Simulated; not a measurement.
# C4H3BN2S: results and run times by method

C4H3BN2S (SMILES Bc1csc(C#N)n1) has 11 atoms, and is taken here as neutral and with spin multiplicity 1. A run at the CCSD(T)/def2-SVP level (131 basis functions) needed 68 s, on 2 threads of an Intel Xeon at 2.5 GHz (Skylake/Cascade Lake). Every run below took under five minutes.

Neighbour distances include: C–S 1.71 to 1.79 Å, C–N 1.17 to 1.39 Å, C–C 1.40 to 1.42 Å, B–C 1.54 Å. Single points, run with an electronic-structure code. Each run used 2 threads of an Intel Xeon at 2.5 GHz (Skylake/Cascade Lake).

| Method | Basis | Energy (hartree) | Correlation energy (hartree) | Wall time | Notes |
| --- | --- | --- | --- | --- | --- |
| MP2 | def2-TZVPP (301 functions) | −685.66700 | −1.27308 | 43 s | 12 frozen orbitals |
| CCSD(T) | def2-SVP (131 functions) | −685.05227 | −1.12374 | 68 s | 12 frozen orbitals |

No ratio is drawn from the two times, since the runs differ in settings.

Another geometry was used too. Neighbour distances include: C–S 1.70 to 1.78 Å, C–N 1.15 to 1.36 Å, C–C 1.38 to 1.40 Å, B–C 1.54 Å. Single point, computed with an electronic-structure code. Settings: def2-SVP (131 functions); no search from other starts. r²SCAN-D4 took 6.6 s on 2 threads of an Intel Xeon at 2.5 GHz (Skylake/Cascade Lake). Result: energy −686.19095 hartree, HOMO–LUMO gap 4.05 eV.

The CCSD(T)/def2-SVP run was launched with `dft run input.yaml --threads 2 --pin off --max-ram 5220MiB --events-out events.jsonl --progress --plain --runs-dir runs`.

Each time is the wall time of a single run on a shared host, where other jobs can slow it. The times of the program are those of a development build of December 2026. Unless noted, its times include a search for a lower state from other starts. Results belong to these settings; their convergence is not shown here.
